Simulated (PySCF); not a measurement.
# How long does PBE0 take for AsH2Se2?

AsH2Se2 has 5 atoms, and is taken here with a charge of −1 and with spin multiplicity 1. An NMR calculation at the PBE0/aug-pcSseg-1 level (168 basis functions) finished in 26 s in PySCF, on 1 thread of an Intel Xeon Platinum 8259CL (Cascade Lake). Every run below took under a minute.

Neighbour distances: As–Se 2.35 Å, Se–H 1.48 Å. NMR calculations, run with PySCF 2.14.0 (with in-house routines). Settings: density fitting. Each run used 1 thread of an Intel Xeon Platinum 8259CL (Cascade Lake).
- KT3 (cc-pVDZ, 91 functions): 22 s; mean H shielding 30.33 ppm, HOMO–LUMO gap 2.79 eV
- PBE0 (aug-pcSseg-1, 168 functions; also field gradients and a triplet excitation): 26 s; mean H shielding 28.74 ppm, HOMO–LUMO gap 3.39 eV

No ratio is drawn from the two times, since the runs differ in settings.

Each time is the wall time of a single run on a shared host, where other jobs can slow it. The results hold for the settings shown, and need not be converged.
